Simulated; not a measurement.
CH5NOSi at 2 levels of theory: results, times and hardware

CH5NOSi (SMILES CN=[SiH]O) has 9 atoms, and is taken here as neutral and with spin multiplicity 1. A run at the r²SCAN-D4/def2-SVP level (85 basis functions) needed 1.5 s, on 2 threads of an Arm Neoverse V2. Every run below took under ten seconds.

Neighbour distances include: Si–O 1.62 Å, Si–N 1.60 Å, C–N 1.43 Å, Si–H 1.43 Å. Single points, run with an electronic-structure code. Each run used 2 threads of an Arm Neoverse V2.

Method     Basis                    Energy (hartree)  HOMO–LUMO gap (eV)  Wall time  Notes
r²SCAN-D4  def2-SVP (85 functions)  −460.23859        4.72                1.5 s      no search from other starts
HF         STO-3G (29 functions)    −453.40332        –                   0.26 s

No cost ratio is given, since the runs differ in settings.

The r²SCAN-D4/def2-SVP run was launched with:
    dft run input.yaml --threads 2 --pin off --max-ram 5220MiB --events-out events.jsonl --progress --plain --runs-dir runs

Each time is the wall time of a single run on a shared host, where other jobs can slow it. The times of the program are those of a development build of December 2026. Unless noted, its times include a search for a lower state from other starts. Results belong to these settings; their convergence is not shown here.
